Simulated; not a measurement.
# Timings for Ga17P15: PBE, HSE06 and more

The system is a supercell of composition Ga17P15 with a charge of −2 per cell. A run at the HSE06 level (32 atoms, 1×1×1 shifted k mesh) needed 28 s, on one NVIDIA H100 GPU and 2 threads of an AMD EPYC 7R13 (Zen 3), building on an earlier run.

Cell: 32 atoms, edges of 9.442 Å, angles of 109.5°, 20.25 Å³ per atom. Single points with forces, run with an electronic-structure code. Settings: a 1×1×1 shifted k mesh; no spin polarisation. Hardware for each run: one NVIDIA H100 GPU and 2 threads of an AMD EPYC 7R13 (Zen 3).
- PBE (plane waves to 550 eV with PAW (an earlier set)): 4.3 s; gap 1.68 eV, largest force 0.004 eV/Å
- r²SCAN (plane waves to 500 eV with PAW (an earlier set)): 9.7 s; gap 2.00 eV, largest force 0.066 eV/Å
- HSE06 (plane waves to 420 eV with PAW (an earlier set); started from an earlier run; also populations and analysis of states): 28 s; largest force 0.029 eV/Å

No ratio to PBE is drawn for r²SCAN or HSE06, since the runs differ in settings. At one k point in this cell, the results of HSE06 may be off.

Times are wall-clock times, each measured once on a shared host, where other jobs can slow it. Other jobs may have used the GPU too. The times of the program are those of a development build of December 2026. Gaps lie between the cell's highest filled and lowest empty level on the k mesh. The 1×1×1 mesh is coarse, and a denser one would cost more. Results belong to these settings; their convergence is not shown here.
